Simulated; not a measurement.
# What PBE and CCSD(T) cost for C2H3AlF

C2H3AlF has 7 atoms, and is taken here as neutral and with spin multiplicity 2. A run at the CCSD(T)/def2-SVP level (75 basis functions) finished in 23 s, on 1 thread of an Intel Xeon Platinum 8375C (Ice Lake).

Neighbour distances: Al–F 1.67 Å, Al–C 1.95 to 1.98 Å, C–H 1.10 Å. Single points, computed with an electronic-structure code. Settings: def2-SVP (75 functions); unrestricted. Hardware for each run: 1 thread of an Intel Xeon Platinum 8375C (Ice Lake).

| Method | Energy (hartree) | Correlation energy (hartree) | Wall time | Notes |
| --- | --- | --- | --- | --- |
| PBE | −419.59994 | – | 13 s |  |
| HF | −418.54688 | – | 11 s |  |
| B3LYP | −419.97025 | – | 11 s |  |
| MP2 | −418.99158 | −0.44471 | 11 s | 8 frozen orbitals |
| CCSD(T) | −419.05806 | −0.51118 | 23 s | 8 frozen orbitals |

No ratio to PBE is drawn for B3LYP, MP2 or CCSD(T), because of different settings or searches for a lower state. ⟨S²⟩ of the unrestricted determinant reaches 1.56, against 0.75 for a pure spin state. MP2 gives 87 % of the correlation energy of CCSD(T).

The CCSD(T) run was launched with `dft run molecule.yaml --threads 1 --pin off --max-ram 3480MiB --events-out events.jsonl --progress --plain --runs-dir runs`.

Each time is the wall time of a single run on a host shared with other jobs, which makes it rough. The program was a development build of December 2026, and later builds may differ in speed. Unless noted, its times include a search for a lower state from other starts. Results belong to these settings; their convergence is not shown here.
